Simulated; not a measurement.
# The cost of calculations on GaGeNH2F2

GaGeNH2F2 (SMILES [F][GeH]([F])[NH][Ga]) has 7 atoms, and is taken here as neutral and with spin multiplicity 1. A run at the r²SCAN-D4/def2-SVP level (116 basis functions) finished in 2.4 s, on 2 threads of an Intel Xeon Platinum 8259CL (Cascade Lake).

Neighbour distances include: Ge–F 1.76 to 1.86 Å, Ge–N 1.75 Å, Ga–N 2.09 Å, Ge–H 1.50 Å. Single points, run with an electronic-structure code. Hardware for each run: 2 threads of an Intel Xeon Platinum 8259CL (Cascade Lake).
- r²SCAN-D4 (def2-SVP, 116 functions; no search from other starts): 2.4 s; energy −4256.76993 hartree, HOMO–LUMO gap 4.63 eV
- HF (STO-3G, 53 functions): 3.3 s; energy −4203.60061 hartree

No cost ratio is given, since the runs differ in settings.

The r²SCAN-D4/def2-SVP run was launched with `dft run input.yaml --threads 2 --pin off --max-ram 4350MiB --events-out events.jsonl --progress --plain --runs-dir runs`.

Times are wall-clock times, each measured once on a shared host, where other jobs can slow it. The times of the program are those of a development build of December 2026. Unless noted, its times include a search for a lower state from other starts. The results hold for the settings shown, and need not be converged.
